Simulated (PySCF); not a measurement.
C6H11NO: results and run times by method

C6H11NO (SMILES CCC=CC(=O)NC) has 19 atoms, and is taken here as neutral and with spin multiplicity 1. An NMR calculation at the PBE0/pcSseg-1 level (191 basis functions) needed 31 s in PySCF, on 1 thread of an Arm Neoverse V2. Every run below took under a minute.

Neighbour distances include: C–O 1.22 Å, C–N 1.36 to 1.44 Å, C–C 1.33 to 1.53 Å, N–H 1.01 Å. NMR calculations with field gradients, run with PySCF 2.14.0 (with in-house routines). Settings: density fitting.

Method     Basis                     Mean C shielding (ppm)  Mean H shielding (ppm)  HOMO–LUMO gap (eV)  Wall time  Hardware                                               Notes
LDA        pcSseg-1 (191 functions)  93.7                    27.96                   4.14                18 s       1 thread, Intel Xeon Platinum 8488C (Sapphire Rapids)  continuum solvent, chloroform; also a triplet excitation
CAM-B3LYP  cc-pVDZ (167 functions)   113.5                   28.67                   9.01                30 s       1 thread, Arm Neoverse V2                              continuum solvent, chloroform
PBE0       pcSseg-1 (191 functions)  99.1                    28.57                   6.52                31 s       1 thread, Arm Neoverse V2                              also fields on a grid

No ratio to LDA/pcSseg-1 is drawn for CAM-B3LYP/cc-pVDZ or PBE0/pcSseg-1, since the runs differ in hardware and settings.

Times are wall-clock times, each measured once on a shared host, where other jobs can slow it. The results hold for the settings shown, and need not be converged.
